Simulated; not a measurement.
# The cost of calculations on ScSiNH6O2

ScSiNH6O2 has 11 atoms, and is taken here with a charge of +1 and with spin multiplicity 2. A run at the CCSD(T)/def2-TZVPP level (283 basis functions) took 30 s, on one NVIDIA H100 GPU and 2 threads of an AMD EPYC 7R13 (Zen 3). Every run below took under a minute.

Neighbour distances include: Sc–O 1.87 to 1.91 Å, Sc–N 1.98 Å, Si–O 1.62 Å, Si–H 1.49 Å. Single points, run with an electronic-structure code. Settings: unrestricted. Each one ran with one NVIDIA H100 GPU and 2 threads of an AMD EPYC 7R13 (Zen 3).

| Method | Basis | Energy (hartree) | Correlation energy (hartree) | Wall time | Notes |
| --- | --- | --- | --- | --- | --- |
| PBE-D4 | def2-TZVPP (283 functions) | −1258.40420 | – | 12 s |  |
| r²SCAN-D4 | def2-TZVPP (283 functions) | −1258.83661 | – | 13 s |  |
| B3LYP-D4 | def2-TZVPP (283 functions) | −1259.04725 | – | 10 s |  |
| PBE0-D4 | def2-TZVPP (283 functions) | −1258.45016 | – | 18 s |  |
| ωB97M-V | def2-TZVPP (283 functions) | −1258.84188 | – | 9.5 s |  |
| B2PLYP | def2-TZVPP (283 functions) | −1258.56990 | – | 8.0 s | 13 frozen orbitals |
| MP2 | def2-QZVPP (514 functions) | −1257.61642 | −1.16853 | 12 s | 13 frozen orbitals |
| CCSD(T) | def2-TZVPP (283 functions) | −1257.56549 | −1.15084 | 30 s | 13 frozen orbitals |

No ratio to PBE-D4/def2-TZVPP is drawn for the higher levels, because of different settings or searches for a lower state.

The CCSD(T)/def2-TZVPP run was launched with `dft run in.yaml --threads 2 --pin off --events-out ev --progress --plain --max-ram 20480MiB --backend cuda --devices 0, --max-vram 18GiB`.

Each time is the wall time of a single run on a host shared with other jobs, which makes it rough. Other jobs may have used the GPU too. The times of the program are those of a development build of December 2026. Unless noted, its times include a search for a lower state from other starts. Results belong to these settings; their convergence is not shown here.
